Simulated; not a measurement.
# The cost of calculations on C5H8O2

C5H8O2 (SMILES C=CC1(OC)CO1) has 15 atoms, and is taken here as neutral and with spin multiplicity 1. A run at the CCSD(T)/def2-SVP level (138 basis functions) finished in 76 s, on 2 threads of an Intel Xeon at 2.5 GHz (Skylake/Cascade Lake). Every run below took under five minutes.

Neighbour distances: C–O 1.37 to 1.41 Å, C–C 1.33 to 1.49 Å, C–H 1.09 to 1.10 Å. Single points, run with an electronic-structure code. Each run used 2 threads of an Intel Xeon at 2.5 GHz (Skylake/Cascade Lake).

| Method | Basis | Energy (hartree) | Correlation energy (hartree) | Wall time | Notes |
| --- | --- | --- | --- | --- | --- |
| MP2 | def2-TZVPP (329 functions) | −345.06852 | −1.29115 | 36 s | 7 frozen orbitals |
| CCSD(T) | def2-SVP (138 functions) | −344.51497 | −1.13493 | 76 s | 7 frozen orbitals |

No ratio is drawn from the two times, since the runs differ in settings.

Another geometry was used too. Neighbour distances: C–O 1.38 to 1.42 Å, C–C 1.32 to 1.49 Å, C–H 1.08 to 1.09 Å. Single point, run with an electronic-structure code. Settings: def2-SVP (138 functions); no search from other starts. r²SCAN-D4 took 5.4 s on 2 threads of an Intel Xeon at 2.5 GHz (Skylake/Cascade Lake). Result: energy −345.26059 hartree, HOMO–LUMO gap 5.59 eV.

The CCSD(T)/def2-SVP run was launched with `dft run input.yaml --threads 2 --pin off --max-ram 5220MiB --events-out events.jsonl --progress --plain --runs-dir runs`.

Times are wall-clock times, each measured once on a shared host, where other jobs can slow it. The times of the program are those of a development build of December 2026. Unless noted, its times include a search for a lower state from other starts. Results belong to these settings; their convergence is not shown here.
